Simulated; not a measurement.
# C6H24NSi4Ta at 3 levels of theory: results, times and hardware

C6H24NSi4Ta has 36 atoms, and is taken here with a charge of −1 and with spin multiplicity 2. A run at the PBE0-D4/def2-SVP level (322 basis functions) needed 76 s, on 4 threads of an Arm Neoverse V1. Every run below took under five minutes.

Neighbour distances include: Ta–Si 3.38 Å, Ta–N 1.78 Å, Ta–C 2.16 Å, Si–N 1.76 Å. Single points, computed with an electronic-structure code. Settings: def2-SVP (322 functions); unrestricted; no search from other starts; core potential. Each run used 4 threads of an Arm Neoverse V1.
- PBE-D4 (started from an earlier run): 55 s; energy −1511.37509 hartree
- r²SCAN-D4 (started from an earlier run): 1.9 min; energy −1512.09677 hartree
- PBE0-D4: 76 s; energy −1511.51103 hartree

No ratio to PBE-D4 is drawn for r²SCAN-D4 or PBE0-D4, because of different settings or a start from an earlier run. The highest filled level lies above zero in at least one run, where the extra charge is then held only by the finite basis.

The PBE0-D4 run was launched with `dft run in.yaml --threads 4 --pin off --events-out ev --progress --plain --max-ram 6963MiB`.

Times are wall-clock times, each measured once on a shared host, where other jobs can slow it. The times of the program are those of a development build of December 2026. Results belong to these settings; their convergence is not shown here.
